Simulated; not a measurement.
# CH5FGa at 4 levels of theory: results, times and hardware

CH5FGa (SMILES [CH3][GaH2-][F]) has 8 atoms, and is taken here with a charge of −1 and with spin multiplicity 1. A run at the CCSD(T)/def2-SVPD level (121 basis functions) took 14 s, on 2 threads of an Intel Xeon at 2.7 GHz.

Neighbour distances: Ga–F 1.91 Å, Ga–C 2.05 Å, Ga–H 1.63 Å, C–H 1.11 Å. Single points, computed with an electronic-structure code. Hardware for each run: 2 threads of an Intel Xeon at 2.7 GHz.
- PBE0 (def2-TZVPD, 176 functions; also forces): 4.2 s; energy −2065.55319 hartree, HOMO–LUMO gap 6.48 eV
- MP2 (def2-TZVPPD, 216 functions; 11 frozen orbitals): 5.4 s; energy −2064.29667 hartree, correlation energy −0.70793 hartree
- CCSD(T) (def2-SVPD, 121 functions; 11 frozen orbitals): 14 s; energy −2063.82486 hartree, correlation energy −0.64533 hartree

No ratio to PBE0/def2-TZVPD is drawn for MP2/def2-TZVPPD or CCSD(T)/def2-SVPD, since the runs differ in settings.

Another geometry was used too. Neighbour distances: Ga–F 1.80 Å, Ga–C 2.04 Å, Ga–H 1.57 Å, C–H 1.10 Å. Single point, computed with an electronic-structure code. Settings: def2-SVPD (121 functions); no search from other starts. r²SCAN-D4 took 2.1 s on 2 threads of an Intel Xeon at 2.7 GHz. Result: energy −2065.47423 hartree.

The CCSD(T)/def2-SVPD run was launched with `dft run input.yaml --threads 2 --pin off --max-ram 4350MiB --events-out events.jsonl --progress --plain --runs-dir runs`.

Times are wall-clock times, each measured once on a host shared with other jobs, which makes it rough. The program was a development build of December 2026, and later builds may differ in speed. Unless noted, its times include a search for a lower state from other starts. Results belong to these settings; their convergence is not shown here.
